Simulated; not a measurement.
# AlNH2O at 2 levels of theory: results, times and hardware

AlNH2O has 5 atoms, and is taken here as neutral and with spin multiplicity 3, which need not be its ground state. A run at the r²SCAN-D4/def2-SVP level (56 basis functions) needed 0.70 s, on 2 threads of an Intel Xeon 6975P-C (Granite Rapids). Every run below took under ten seconds.

Neighbour distances: Al–O 1.59 Å, N–H 1.01 Å. No bond of normal length joins AlO and NH2, which come within 2.04 Å. Single points, run with an electronic-structure code. Settings: unrestricted. Hardware for each run: 2 threads of an Intel Xeon 6975P-C (Granite Rapids).

| Method | Basis | Energy (hartree) | Wall time | Notes |
| --- | --- | --- | --- | --- |
| r²SCAN-D4 | def2-SVP (56 functions) | −373.19051 | 0.70 s | no search from other starts |
| HF | STO-3G (21 functions) | −367.59176 | 0.24 s |  |

No cost ratio is given, since the runs differ in settings.

The r²SCAN-D4/def2-SVP run was launched with `dft run input.yaml --threads 2 --pin off --max-ram 4350MiB --events-out events.jsonl --progress --plain --runs-dir runs`.

Each time is the wall time of a single run on a host shared with other jobs, which makes it rough. The program was a development build of December 2026, and later builds may differ in speed. Unless noted, its times include a search for a lower state from other starts. The results hold for the settings shown, and need not be converged.
